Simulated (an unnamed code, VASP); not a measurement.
TiPd3 at 5 levels of theory: results, times and hardware

The system is a crystal of composition TiPd3. A run at the HSE06 level (4 atoms, 4×4×4 k mesh) took 20 s in the unnamed code, on 2 threads of an Intel Xeon Platinum 8375C (Ice Lake).

Cell: 4 atoms, space group Pm-3m, edges of 3.820 Å, angles of 90°, 13.94 Å³ per atom. Single points with forces and stress, computed with the unnamed code. Settings: no spin polarisation.

Method  Basis              k mesh  Gap (eV)  Pressure (GPa)  Wall time  Hardware                                         Notes
LDA     all-electron LAPW  7×7×7   none      2.4             13 s       2 threads, Intel Xeon 6975P-C (Granite Rapids)   also bands on a path
PBEsol  all-electron LAPW  7×7×7   none      8.4             12 s       2 threads, Intel Xeon 6975P-C (Granite Rapids)   also bands on a path
r²SCAN  PAW, 500 eV        7×7×7   none      13.0            3.0 s      2 threads, AMD EPYC 7R13 (Zen 3)
HSE06   PAW, 420 eV        4×4×4   none      11.8            20 s       2 threads, Intel Xeon Platinum 8375C (Ice Lake)  also DOS
PBE0    PAW, 420 eV        4×4×4   none      11.9            28 s       2 threads, Intel Xeon Platinum 8375C (Ice Lake)  also DOS and fields on a grid

No ratio to LDA is drawn for r²SCAN, HSE06 or PBE0, since the runs differ in hardware and settings.

The starting cell is the same as above. Relaxations of cell and atoms, computed with VASP 6.6.1. Settings: plane waves to 600 eV with PAW (Pd, Ti_sv); no spin polarisation.

Method  k mesh    Relaxed volume (Å³/atom)  Gap (eV)  Hardware
PBEsol  6×6×6     14.45                     none      1 MPI rank, Intel Xeon Platinum 8488C (Sapphire Rapids)
r²SCAN  12×12×12  14.81                     none      1 MPI rank, Intel Xeon

The HSE06 run was launched with:
    dft run input.yaml --threads 2 --pin off --max-ram 5632MiB --backend cpu --events-out ev --progress --plain --runs-dir out

Each time is the wall time of a single run on a host shared with other jobs, which makes it rough. The times of the unnamed code are those of a development build of December 2026. Results belong to these settings; their convergence is not shown here.
